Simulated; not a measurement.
Si3Cl2 at 2 levels of theory: results, times and hardware

The system is a crystal of composition Si3Cl2. A run at the r²SCAN level (10 atoms, 6×6×6 k mesh) needed 21 s, on 1 thread of an AMD EPYC 9R45 (Zen 5). Every run below took under a minute.

Cell: 10 atoms, space group P-42_1m, edges of 5.953, 5.953 and 5.573 Å, angles of 90°, 19.75 Å³ per atom. Single points, run with an electronic-structure code. Settings: a 6×6×6 k mesh; no spin polarisation. Hardware for each run: 1 thread of an AMD EPYC 9R45 (Zen 5).

Method  Basis        Gap (eV)  Pressure (GPa)  Largest force (eV/Å)  Wall time  Notes
PBE     PAW, 420 eV  0.36      –               –                     23 s       started from an earlier run; also bands on a path
r²SCAN  PAW, 500 eV  0.58      −1.2            0.265                 21 s       also forces and stress

No ratio is drawn from the two times, since the runs differ in settings.

The r²SCAN run was launched with:
    dft run input.yaml --threads 1 --pin off --max-ram 2560MiB --backend cpu --events-out ev --progress --plain --runs-dir out

Each time is the wall time of a single run on a shared host, where other jobs can slow it. The program was a development build of December 2026, and later builds may differ in speed. Gaps are read on the k mesh, which can miss the band edges. The results hold for the settings shown, and need not be converged.
